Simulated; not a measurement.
What PBE0 and CCSD(T) cost for C2H2SiZn2

C2H2SiZn2 has 7 atoms, and is taken here as neutral and with spin multiplicity 1. A run at the CCSD(T)/def2-SVP level (118 basis functions) finished in 28 s, on 2 threads of an Arm Neoverse V2.

Neighbour distances include: Zn–Zn 2.37 Å, Zn–Si 2.40 Å, Zn–C 2.21 to 2.41 Å, Si–C 1.72 Å. Single points, run with an electronic-structure code. Each run used 2 threads of an Arm Neoverse V2.

Method   Basis                       Energy (hartree)  Correlation energy (hartree)  HOMO–LUMO gap (eV)  Dipole (D)  Wall time  Notes
PBE0     def2-TZVPD (237 functions)  −3924.93754       –                             4.09                2.41        14 s       also forces
MP2      def2-TZVPP (260 functions)  −3923.46638       −2.11969                      –                   –           14 s       17 frozen orbitals
CCSD(T)  def2-SVP (118 functions)    −3921.79376       −1.12281                      –                   –           28 s       17 frozen orbitals

No ratio to PBE0/def2-TZVPD is drawn for MP2/def2-TZVPP or CCSD(T)/def2-SVP, since the runs differ in settings.

The CCSD(T)/def2-SVP run was launched with:
    dft run input.yaml --threads 2 --pin off --max-ram 4350MiB --events-out events.jsonl --progress --plain --runs-dir runs

Each time is the wall time of a single run on a shared host, where other jobs can slow it. The times of the program are those of a development build of December 2026. Unless noted, its times include a search for a lower state from other starts. The results hold for the settings shown, and need not be converged.
